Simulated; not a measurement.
How long does r²SCAN take for Na3AlF6?

The system is a crystal of composition Na3AlF6. A relaxation of cell and atoms at the r²SCAN+rVV10 level (10 atoms, 6×6×6 k mesh) took 1.8 min, on 4 threads of an Arm Neoverse V1. Every run below took under five minutes.

Starting cell: 10 atoms, space group R3, edges of 5.640 Å, angles of 58.2°, 12.18 Å³ per atom. Relaxation of cell and atoms, computed with an electronic-structure code. Settings: plane waves to 500 eV with PAW; a 6×6×6 k mesh; no spin polarisation. r²SCAN+rVV10 took 1.8 min on 4 threads of an Arm Neoverse V1. Result: relaxed volume 11.69 Å³/atom, gap 7.81 eV.

Starting cell: 10 atoms, space group R3, edges of 5.693 Å, angles of 55.5°, 11.67 Å³ per atom. Relaxation of cell and atoms, run with an electronic-structure code. Settings: plane waves to 420 eV with PAW; a 6×6×6 k mesh; no spin polarisation. PBEsol took 76 s on 4 threads of an Arm Neoverse V1. Result: relaxed volume 12.18 Å³/atom, gap 6.74 eV.

The r²SCAN+rVV10 run was launched with:
    dft run input.yaml --threads 4 --pin off --max-ram 4608MiB --backend cpu --events-out ev --progress --plain --runs-dir out

Each time is the wall time of a single run on a host shared with other jobs, which makes it rough. The program was a development build of December 2026, and later builds may differ in speed. Gaps are read on the k mesh, which can miss the band edges. Results belong to these settings; their convergence is not shown here.
